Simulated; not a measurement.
# BaSrTi2O6 at 5 levels of theory: results, times and hardware

The system is a crystal of composition BaSrTi2O6. A run at the HSE06 level (10 atoms, 4×4×2 k mesh) finished in 35 s, on one NVIDIA H100 GPU and 2 threads of an AMD EPYC 7R13 (Zen 3). Every run below took under a minute.

Cell: 10 atoms, space group P4/mmm, edges of 3.951, 3.951 and 7.899 Å, angles of 90°, 12.33 Å³ per atom. Single points with forces, stress and bands on a path, computed with an electronic-structure code. Settings: no spin polarisation.
- PBE (plane waves to 420 eV with PAW; 6×6×4 mesh): 9.0 s on 2 threads of an AMD EPYC 7R13 (Zen 3); gap 1.85 eV, pressure 3.6 GPa, largest force 0.050 eV/Å
- r²SCAN (plane waves to 500 eV with PAW; 6×6×4 mesh; also fields on a grid): 12 s on 2 threads of an AMD EPYC 7R13 (Zen 3); gap 2.21 eV, pressure 0.0 GPa, largest force 0.000 eV/Å
- HSE06 (plane waves to 420 eV with PAW; 4×4×2 mesh): 35 s on one NVIDIA H100 GPU and 2 threads of an AMD EPYC 7R13 (Zen 3); gap 3.26 eV, pressure −2.0 GPa, largest force 0.045 eV/Å
- PBE0 (plane waves to 420 eV with PAW; 4×4×2 mesh): 44 s on one NVIDIA H100 GPU and 2 threads of an AMD EPYC 7R13 (Zen 3); gap 4.00 eV, pressure −2.1 GPa, largest force 0.050 eV/Å

No ratio to PBE is drawn for r²SCAN, HSE06 or PBE0, since the runs differ in hardware or settings.

Starting cell: 10 atoms, space group P4/mmm, edges of 3.979, 3.979 and 7.955 Å, angles of 90°, 12.59 Å³ per atom. Relaxations of cell and atoms, run with an electronic-structure code. Settings: a 6×6×4 k mesh; no spin polarisation. Each one ran with 2 threads of an AMD EPYC 7R13 (Zen 3).
- PBEsol (plane waves to 420 eV with PAW): 32 s; relaxed volume 12.15 Å³/atom, gap 1.83 eV
- r²SCAN (plane waves to 500 eV with PAW): 43 s; relaxed volume 12.33 Å³/atom, gap 2.21 eV

No ratio is drawn from the two times, since the runs differ in settings.

The r²SCAN (relaxation) run was launched with `dft run input.yaml --threads 2 --pin off --max-ram 29491MiB --backend cpu --events-out ev --progress --plain --runs-dir out`.

Each time is the wall time of a single run on a host shared with other jobs, which makes it rough. Other jobs may have used the GPU too. The program was a development build of December 2026, and later builds may differ in speed. Gaps are read on the k mesh, which can miss the band edges. The results hold for the settings shown, and need not be converged.
